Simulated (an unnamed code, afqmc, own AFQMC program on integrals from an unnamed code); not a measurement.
# ReHO3 at 9 levels of theory: results, times and hardware

ReHO3 has 5 atoms, and is taken here as neutral and with spin multiplicity 1. A run at the AFQMC/CISD/def2-TZVP level (139 basis functions) finished in afqmc, on one NVIDIA H100 GPU and 2 threads of an AMD EPYC 7R13 (Zen 3), building on an earlier run.

Neighbour distances: Re–O 1.68 to 1.85 Å, O–H 0.96 Å. Single points, computed with the unnamed code. Settings: core potential.

| Method | Basis | Energy (hartree) | Correlation energy (hartree) | Wall time | Hardware | Notes |
| --- | --- | --- | --- | --- | --- | --- |
| PBE | def2-TZVP (139 functions) | −304.59618 | – | 5.5 s | 1 thread, AMD EPYC 7R13 (Zen 3) | unrestricted |
| r²SCAN | def2-TZVP (139 functions) | −304.70017 | – | 21 s | 1 thread, AMD EPYC 7R13 (Zen 3) | unrestricted |
| HF | def2-TZVP (139 functions) | −302.81695 | – | 10 s | 1 × NVIDIA H100 + 1 thread, AMD EPYC 7R13 (Zen 3) | unrestricted |
| B3LYP | def2-TZVP (139 functions) | −304.78127 | – | 7.0 s | 1 thread, AMD EPYC 7R13 (Zen 3) | unrestricted |
| PBE0 | def2-TZVP (139 functions) | −304.49809 | – | 15 s | 1 thread, AMD EPYC 7R13 (Zen 3) | unrestricted |
| ωB97M-V | def2-TZVP (139 functions) | −304.58966 | – | 51 s | 1 thread, AMD EPYC 7R13 (Zen 3) | unrestricted |
| B2PLYP | def2-TZVP (139 functions) | −304.42127 | – | 24 s | 1 thread, AMD EPYC 7R13 (Zen 3) | 7 frozen orbitals; unrestricted |
| CCSD(T) | def2-TZVPP (163 functions) | −303.86836 | −1.03969 | 4.1 s | 1 × NVIDIA H100 + 1 thread, AMD EPYC 7R13 (Zen 3) | 7 frozen orbitals |
| CCSD(T) | def2-QZVPP (289 functions) | −303.94550 | −1.10514 | 7.0 s | 1 × NVIDIA H100 + 1 thread, AMD EPYC 7R13 (Zen 3) | 7 frozen orbitals |

No ratio to PBE/def2-TZVP is drawn for the higher levels, because of different hardware or settings or searches for a lower state. ⟨S²⟩ of the unrestricted determinant reaches 0.22, against 0.00 for a pure spin state.

The geometry is the same as above. Single point, run with afqmc (an in-house AFQMC program). Settings: def2-TZVP (139 functions); 26 correlated electrons; integrals made beforehand; AFQMC/CISD (phaseless, with the CISD trial state; statistical error 0.78 millihartree). Result: energy −303.83144 hartree.

Neighbour distances at the start: Re–O 1.67 to 1.77 Å, O–H 0.96 Å. Geometry optimisation, run with the unnamed code. Settings: def2-SVP (79 functions); core potential. PBE0 took 22 s on one NVIDIA H100 GPU and 1 thread of an AMD EPYC 7R13 (Zen 3). Result: energy −304.20200 hartree, dipole 3.97 D.

The AFQMC/CISD/def2-TZVP run was launched with `afqmc ham --method phaseless --trial cisd --walkers 1200 --populations 20 --least-time 60 --time-step 0.005 --steps-per-block 50 --equilibration-blocks 28 --max-blocks 4000 --target-error 0.0003 --factor-cut 1e-05 --seed 653 --release-times 0.24,0.48,0.8,1.2 --release-step 0.04 --release-every 5 --taylor-order 6`.

Times are wall-clock times, each measured once on a shared host, where other jobs can slow it. Other jobs may have used the GPU too. The unnamed code was a development build of December 2026, and later builds may differ in speed. Unless noted, its times include a search for a lower state from other starts. The results hold for the settings shown, and need not be converged.
